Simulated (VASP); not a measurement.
# Timings for S5: PBEsol and r²SCAN

The system is a slab of composition S5. A run at the r²SCAN-D3(BJ) level (5 atoms, 8×8×1 k mesh) needed 3.6 min in VASP, with 1 MPI rank on an AMD EPYC 7R43 (Zen 3).

Cell: 5 atoms, edges of 2.079, 2.079 and 19.643 Å, angles of 90°, 90° and 104°. Single point with forces and stress, run with VASP 6.6.1. Settings: plane waves to 440 eV with PAW (S); an 8×8×1 k mesh; no spin polarisation. r²SCAN-D3(BJ) took 3.6 min with 1 MPI rank on an AMD EPYC 7R43 (Zen 3). Result: no gap, largest force 6.113 eV/Å.

The forces show that the atoms are well away from equilibrium. The time of r²SCAN-D3(BJ) includes a first step with PBE, which took 57 s. A busy host probably lengthened the run of r²SCAN-D3(BJ).

Another structure of this composition: 5 atoms, edges of 2.820, 2.820 and 23.977 Å, angles of 90°. Single point with forces and stress, run with VASP 6.6.1. Settings: plane waves to 400 eV with PAW (S); a 6×6×1 k mesh; no spin polarisation. PBEsol took 63 s with 1 MPI rank on an AMD EPYC 7R43 (Zen 3). Result: no gap, largest force 0.503 eV/Å.

The forces show that the atoms are well away from equilibrium.

Each step of the r²SCAN-D3(BJ) run was launched with `mpirun -np 1 vasp_std > vasp.out`.

Times are wall-clock times, each measured once on a host shared with other jobs, which makes it rough. Results belong to these settings; their convergence is not shown here.
